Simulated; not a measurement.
# How long does r²SCAN take for YPtSi?

The system is a crystal of composition YPtSi. A run at the r²SCAN level (12 atoms, 5×8×4 k mesh) needed 5.3 min, on 1 thread of an Arm Neoverse V1, building on an earlier run. Every run below took under ten minutes.

Starting cell: 12 atoms, space group Pnma, edges of 7.009, 4.282 and 7.442 Å, angles of 90°, 18.61 Å³ per atom. Relaxation of cell and atoms, run with an electronic-structure code. Settings: plane waves to 420 eV with PAW; a 6×10×6 k mesh; no spin polarisation. PBE took 7.6 min on 1 thread of an Arm Neoverse V2. Result: relaxed volume 18.80 Å³/atom, no gap.

Another cell: 12 atoms, space group Pnma, edges of 7.116, 4.208 and 8.132 Å, angles of 90°, 20.29 Å³ per atom. Single point with forces, stress, bands on a path, DOS, Bader charges, populations and fields on a grid, computed with an electronic-structure code. Settings: plane waves to 500 eV with PAW; a 5×8×4 k mesh; no spin polarisation; started from an earlier run. r²SCAN took 5.3 min on 1 thread of an Arm Neoverse V1. Result: no gap, pressure −11.9 GPa, largest force 1.159 eV/Å.

The forces show that the atoms are well away from equilibrium.

The r²SCAN run was launched with `dft run input.yaml --threads 1 --pin off --max-ram 2560MiB --backend cpu --events-out ev --progress --plain --runs-dir out`.

Times are wall-clock times, each measured once on a shared host, where other jobs can slow it. The program was a development build of December 2026, and later builds may differ in speed. Results belong to these settings; their convergence is not shown here.
